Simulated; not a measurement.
# Timings for BSi2H5Cl: HF and r²SCAN

BSi2H5Cl has 9 atoms, and is taken here as neutral and with spin multiplicity 2. A run at the r²SCAN-D4/def2-SVP level (93 basis functions) finished in 3.3 s, on 2 threads of an Intel Xeon Platinum 8259CL (Cascade Lake). Every run below took under ten seconds.

Neighbour distances include: Si–Si 2.22 Å, B–Si 1.97 Å, Cl–H 1.28 Å, Si–H 1.52 Å. No bond of normal length joins BSi2H4 and HCl, which come within 3.29 Å. Single points, computed with an electronic-structure code. Settings: unrestricted. Each run used 2 threads of an Intel Xeon Platinum 8259CL (Cascade Lake).

| Method | Basis | Energy (hartree) | Wall time | Notes |
| --- | --- | --- | --- | --- |
| r²SCAN-D4 | def2-SVP (93 functions) | −1066.45480 | 3.3 s | no search from other starts |
| HF | STO-3G (37 functions) | −1052.87097 | 1.7 s |  |

No cost ratio is given, since the runs differ in settings.

The r²SCAN-D4/def2-SVP run was launched with `dft run input.yaml --threads 2 --pin off --max-ram 4350MiB --events-out events.jsonl --progress --plain --runs-dir runs`.

Each time is the wall time of a single run on a host shared with other jobs, which makes it rough. The program was a development build of December 2026, and later builds may differ in speed. Unless noted, its times include a search for a lower state from other starts. Results belong to these settings; their convergence is not shown here.
